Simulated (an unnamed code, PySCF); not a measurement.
# C3HBr2NS at 4 levels of theory: results, times and hardware

C3HBr2NS (SMILES Brc1csc(Br)n1) has 8 atoms, and is taken here as neutral and with spin multiplicity 1. A run at the CCSD(T)/def2-SVP level (143 basis functions) finished in 59 s in the unnamed code, on 2 threads of an Arm Neoverse V2.

Neighbour distances include: C–Br 1.88 to 1.89 Å, C–S 1.73 to 1.75 Å, C–N 1.29 to 1.36 Å, C–C 1.37 Å. Single points, run with the unnamed code. Each one ran with 2 threads of an Arm Neoverse V2.
- MP2 (def2-TZVPP, 276 functions; 27 frozen orbitals): 16 s; energy −5712.42739 hartree, correlation energy −1.39247 hartree
- CCSD(T) (def2-SVP, 143 functions; 27 frozen orbitals): 59 s; energy −5711.26935 hartree, correlation energy −1.20244 hartree

No cost ratio is given, since the runs differ in settings.

Another geometry was used too. Neighbour distances include: C–Br 1.85 to 1.87 Å, C–S 1.72 to 1.75 Å, C–N 1.28 to 1.35 Å, C–C 1.36 Å. Single point, run with PySCF 2.14.0 (with in-house routines). Settings: def2-SVP (143 functions); density fitting; continuum solvent, acetonitrile; PBE0. Result: energy −5714.36199 hartree, HOMO–LUMO gap 5.73 eV, dipole 3.24 D.

Neighbour distances include: C–Br 1.85 to 1.87 Å, C–S 1.72 to 1.75 Å, C–N 1.28 to 1.35 Å, C–C 1.36 Å. Single point, run with the unnamed code. Settings: def2-SVP (143 functions); no search from other starts. r²SCAN-D4 took 3.9 s on 2 threads of an Arm Neoverse V2. Result: energy −5715.15278 hartree, HOMO–LUMO gap 4.09 eV.

The CCSD(T)/def2-SVP run was launched with `dft run input.yaml --threads 2 --pin off --max-ram 5220MiB --events-out events.jsonl --progress --plain --runs-dir runs`.

Each time is the wall time of a single run on a shared host, where other jobs can slow it. The unnamed code was a development build of December 2026, and later builds may differ in speed. Unless noted, its times include a search for a lower state from other starts. Results belong to these settings; their convergence is not shown here.
